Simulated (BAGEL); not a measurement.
# Timings for CH5B2O: HF, B3LYP and more

CH5B2O has 9 atoms, and is taken here with a charge of +1 and with spin multiplicity 1. A run at the B3LYP/def2-SVP level (81 basis functions) finished in 9.6 s in BAGEL, on 1 thread of an Arm Neoverse V1.

Neighbour distances: B–O 1.26 to 1.32 Å, B–C 1.60 Å, C–H 1.09 Å, B–H 1.17 to 1.18 Å. Single points, computed with BAGEL 1.2.2. Settings: def2-SVP (81 functions); density fitting with qzvpp-jkfit. Each run used 1 thread of an Arm Neoverse V1.

| Method | Energy (hartree) | HOMO–LUMO gap (eV) | Wall time |
| --- | --- | --- | --- |
| HF | −164.64528 | 11.28 | 0.88 s |
| B3LYP | −165.64833 | 3.88 | 9.6 s |
| PBE0 | −165.42872 | 4.37 | 7.5 s |

No ratio to HF is drawn for B3LYP or PBE0, because of a very short run.

The B3LYP run was launched with `BAGEL_NUM_THREADS=1 BAGEL job.json > job.out`.

Each time is the wall time of a single run on a shared host, where other jobs can slow it. The results hold for the settings shown, and need not be converged.
